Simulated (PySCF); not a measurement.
# C5HF3O3 at 2 levels of theory: results, times and hardware

C5HF3O3 (SMILES O=C(O)C#CC(=O)C(F)(F)F) has 12 atoms, and is taken here as neutral and with spin multiplicity 1. An NMR calculation at the PBE0/pcSseg-1 level (192 basis functions) needed 27 s in PySCF, on 1 thread of an Intel Xeon Platinum 8375C (Ice Lake). Every run below took under a minute.

Neighbour distances: C–F 1.33 to 1.34 Å, C–O 1.19 to 1.33 Å, C–C 1.21 to 1.57 Å, O–H 0.97 Å. NMR calculations, run with PySCF 2.14.0 (with in-house routines). Settings: density fitting. Each one ran with 1 thread of an Intel Xeon Platinum 8375C (Ice Lake).

| Method | Basis | Mean C shielding (ppm) | Mean H shielding (ppm) | HOMO–LUMO gap (eV) | Wall time | Notes |
| --- | --- | --- | --- | --- | --- | --- |
| PBE0 | pcSseg-1 (192 functions) | 59.7 | 24.96 | 6.04 | 27 s | also field gradients |
| X3LYP | MINI (56 functions) | 140.9 | 22.16 | 5.12 | 5.5 s |  |

No ratio is drawn from the two times, since the runs differ in settings.

Each time is the wall time of a single run on a host shared with other jobs, which makes it rough. Results belong to these settings; their convergence is not shown here.
